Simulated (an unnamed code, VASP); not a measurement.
The cost of calculations on HgC2N2S2

The system is a crystal of composition HgC2N2S2. A run at the HSE06 level (7 atoms, 4×4×2 k mesh) took 95 s in the unnamed code, on one NVIDIA H100 GPU and 2 threads of an AMD EPYC 7R13 (Zen 3).

Cell: 7 atoms, space group C2/m, edges of 5.717, 5.717 and 6.335 Å, angles of 93.7°, 93.7° and 40.4°, 19.12 Å³ per atom. Single points with forces, stress and bands on a path, run with the unnamed code. Settings: no spin polarisation.

Method  Basis        k mesh  Gap (eV)  Pressure (GPa)  Largest force (eV/Å)  Wall time  Hardware                                            Notes
PBE     PAW, 420 eV  8×8×4   2.27      3.3             0.682                 8.1 s      2 threads, AMD EPYC 7R13 (Zen 3)
r²SCAN  PAW, 500 eV  8×8×4   2.60      0.7             0.107                 14 s       2 threads, AMD EPYC 7R13 (Zen 3)
HSE06   PAW, 420 eV  4×4×2   3.42      0.8             0.885                 95 s       1 × NVIDIA H100 + 2 threads, AMD EPYC 7R13 (Zen 3)
PBE0    PAW, 420 eV  4×4×2   4.16      0.7             0.933                 54 s       1 × NVIDIA H100 + 2 threads, AMD EPYC 7R13 (Zen 3)  also fields on a grid

No ratio to PBE is drawn for r²SCAN, HSE06 or PBE0, since the runs differ in hardware or settings.

Starting cell: 7 atoms, space group C2/m, edges of 5.802, 5.802 and 6.435 Å, angles of 94.9°, 94.9° and 40.8°, 20.12 Å³ per atom. Relaxations of cell and atoms, run with VASP 6.6.1. Settings: plane waves to 600 eV with PAW (C, Hg, N, S); no spin polarisation.

Method      k mesh  Relaxed volume (Å³/atom)  Gap (eV)
PBE-D3(BJ)  6×6×4   19.66                     2.13
r²SCAN      4×4×4   19.99                     2.54

Each step of the r²SCAN (VASP) run was launched with:
    mpirun -np 1 vasp_std > vasp.out

Times are wall-clock times, each measured once on a shared host, where other jobs can slow it. Other jobs may have used the GPU too. The times of the unnamed code are those of a development build of December 2026. Gaps are read on the k mesh, which can miss the band edges. Results belong to these settings; their convergence is not shown here.
